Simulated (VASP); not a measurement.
# PoF3: results and run times by method

The system is a crystal of composition PoF3. A run at the r²SCAN level (4 atoms, 10×10×10 k mesh) finished in 6.0 min in VASP, with 1 MPI rank on an AMD EPYC 7R13 (Zen 3).

Cell: 4 atoms, space group Fm-3m, edges of 4.078 Å, angles of 60°, 11.99 Å³ per atom. Single points, computed with VASP 6.6.1. Settings: a 10×10×10 k mesh; no spin polarisation. Each run used 1 MPI rank on an AMD EPYC 7R13 (Zen 3).
- PBE (plane waves to 800 eV with PAW (F, Po_d)): 1.9 min; no gap, pressure 6.1 GPa
- RPBE (plane waves to 800 eV with PAW (F, Po_d); also fields on a grid): 1.9 min; no gap, pressure 10.6 GPa
- r²SCAN (plane waves to 660 eV with PAW (F, Po_d)): 6.0 min; no gap, pressure 0.9 GPa

No ratio to PBE is drawn for r²SCAN, since the runs differ in settings. The time of r²SCAN includes a first step with PBE, which took 95 s. A busy host probably lengthened the runs of PBE, RPBE and r²SCAN.

Each step of the r²SCAN run was launched with `mpirun -np 1 vasp_std > vasp.out`.

Times are wall-clock times, each measured once on a host shared with other jobs, which makes it rough. Results belong to these settings; their convergence is not shown here.
